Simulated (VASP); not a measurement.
# The cost of calculations on Sr4Zr3TiO12

The system is a periodic cell of composition Sr4Zr3TiO12. A run at the HSE06 level (40 atoms, 1×1×1 k mesh) needed 13 min in VASP, with 1 MPI rank on an Intel Xeon Platinum 8375C (Ice Lake).

Cell: 40 atoms, space group P1, edges of 8.087 Å, angles of 90°, 13.22 Å³ per atom. Single points with forces and stress, computed with VASP 6.6.1. Settings: plane waves to 520 eV with PAW (O, Sr_sv, Ti_sv, Zr_sv); no spin polarisation.
- PBEsol (1×1×1 shifted mesh; symmetry off): 16 min with 1 MPI rank on an AMD EPYC 7R43 (Zen 3); gap 3.38 eV, pressure 0.6 GPa, largest force 0.109 eV/Å
- HSE06 (1×1×1 mesh; PRECFOCK = Fast; also fields on a grid): 13 min with 1 MPI rank on an Intel Xeon Platinum 8375C (Ice Lake); gap 4.36 eV, pressure 2.4 GPa, largest force 1.417 eV/Å

No ratio is drawn from the two times, since the runs differ in hardware and settings. The time of HSE06 includes a first step with PBE, which took 2.8 min. A busy host probably lengthened the run of PBEsol.

Each step of the HSE06 run was launched with `mpirun -np 1 vasp_gam > vasp.out`.

Times are wall-clock times, each measured once on a host shared with other jobs, which makes it rough. Gaps are read on the k mesh, which can miss the band edges. The 1×1×1 mesh is coarse, and a denser one would cost more. Results belong to these settings; their convergence is not shown here.
